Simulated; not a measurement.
C2H5K: results and run times by method

C2H5K (SMILES C[CH2][K]) has 8 atoms, and is taken here as neutral and with spin multiplicity 3, which need not be its ground state. A run at the PBE0/def2-TZVPD level (155 basis functions) took 9.3 s, on 2 threads of an Intel Xeon at 2.5 GHz (Skylake/Cascade Lake).

Neighbour distances: K–C 2.71 Å, C–C 1.52 Å, C–H 1.11 Å. Single point, computed with an electronic-structure code. Settings: def2-TZVPD (155 functions); unrestricted. PBE0 took 9.3 s on 2 threads of an Intel Xeon at 2.5 GHz (Skylake/Cascade Lake). Result: energy −678.79949 hartree.

Another geometry was used too. Neighbour distances: K–C 2.76 Å, C–C 1.52 Å, C–H 1.09 to 1.10 Å. Single point, computed with an electronic-structure code. Settings: def2-SVP (77 functions); unrestricted; no search from other starts. r²SCAN-D4 took 4.5 s on 2 threads of an Intel Xeon at 2.5 GHz (Skylake/Cascade Lake). Result: energy −678.82168 hartree.

The PBE0/def2-TZVPD run was launched with:
    dft run input.yaml --threads 2 --pin off --max-ram 4350MiB --events-out events.jsonl --progress --plain --runs-dir runs

Each time is the wall time of a single run on a shared host, where other jobs can slow it. The program was a development build of December 2026, and later builds may differ in speed. Unless noted, its times include a search for a lower state from other starts. The results hold for the settings shown, and need not be converged.
